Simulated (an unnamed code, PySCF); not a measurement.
Timings for Si3NH9O3: r²SCAN, CCSD(T) and more

Si3NH9O3 (SMILES N[SiH](O)O[SiH2]O[SiH3]) has 16 atoms, and is taken here as neutral and with spin multiplicity 1. A run at the CCSD(T)/def2-SVP level (155 basis functions) finished in 40 s in the unnamed code, on 4 threads of an Arm Neoverse V1.

Neighbour distances include: Si–O 1.65 to 1.66 Å, Si–N 1.71 Å, Si–H 1.48 to 1.49 Å, O–H 0.96 Å. Single points, run with the unnamed code. Each one ran with 4 threads of an Arm Neoverse V1.

Method   Basis                       Energy (hartree)  Correlation energy (hartree)  Wall time  Notes
MP2      def2-TZVPP (376 functions)  −1152.83235       −1.28851                      12 s       19 frozen orbitals
CCSD(T)  def2-SVP (155 functions)    −1151.95177       −1.09876                      40 s       19 frozen orbitals

No cost ratio is given, since the runs differ in settings.

Another geometry was used too. Neighbour distances include: Si–O 1.61 to 1.63 Å, Si–N 1.72 Å, Si–H 1.45 to 1.47 Å, O–H 0.95 Å. NMR calculation with field gradients, computed with PySCF 2.14.0 (with in-house routines). Settings: pcSseg-1 (185 functions); density fitting; PBE0. Result: mean H shielding 27.93 ppm, HOMO–LUMO gap 7.91 eV.

Neighbour distances include: Si–O 1.61 to 1.63 Å, Si–N 1.72 Å, Si–H 1.45 to 1.47 Å, O–H 0.95 Å. Single point, run with the unnamed code. Settings: def2-SVP (155 functions); no search from other starts. r²SCAN-D4 took 2.6 s on 4 threads of an Arm Neoverse V1. Result: energy −1153.83999 hartree.

The CCSD(T)/def2-SVP run was launched with:
    dft run input.yaml --threads 4 --pin off --max-ram 7830MiB --events-out events.jsonl --progress --plain --runs-dir runs

Times are wall-clock times, each measured once on a shared host, where other jobs can slow it. The times of the unnamed code are those of a development build of December 2026. Unless noted, its times include a search for a lower state from other starts. The results hold for the settings shown, and need not be converged.
